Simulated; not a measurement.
# The cost of calculations on C2H2F2

C2H2F2 has 6 atoms, and is taken here as neutral and with spin multiplicity 1. A run at the RPA@PBE/aug-pcseg-1 level (110 basis functions) finished in 6.3 s, on 1 thread of an Intel Xeon at 2.7 GHz. Every run below took under ten seconds.

Neighbour distances: C–F 1.28 Å, C–C 1.20 Å. No bond of normal length joins H, H and C2F2, which come within 0.78 Å. Single points, computed with an electronic-structure code. Settings: aug-pcseg-1 (110 functions). Each run used 1 thread of an Intel Xeon at 2.7 GHz.

| Method | Energy (hartree) | Correlation energy (hartree) | Wall time | Notes |
| --- | --- | --- | --- | --- |
| PBE-D3(BJ) | −276.59679 | – | 2.7 s |  |
| PBEsol | −275.67711 | – | 3.6 s |  |
| B97M-V | −276.77672 | – | 7.5 s |  |
| HF | −275.51399 | – | 0.92 s |  |
| LC-ωPBE | −276.70656 | – | 3.6 s |  |
| PBE0-D4 | −276.58408 | – | 2.6 s |  |
| ωB97X-V | −276.77424 | – | 6.6 s |  |
| MP2 | −276.17413 | −0.66012 | 2.6 s | 4 frozen orbitals |
| RPA@PBE | −276.46288 | −0.98906 | 6.3 s | 4 frozen orbitals |

On like hardware and at like settings, PBE0-D4 took about as long as PBE-D3(BJ), MP2 about as long and RPA@PBE about 2.3 times as long.

The RPA@PBE run was launched with `dft run molecule.yaml --threads 1 --pin off --max-ram 2610MiB --events-out events.jsonl --progress --plain --runs-dir runs`.

Each time is the wall time of a single run on a host shared with other jobs, which makes it rough. The times of the program are those of a development build of December 2026. Unless noted, its times include a search for a lower state from other starts. The results hold for the settings shown, and need not be converged.
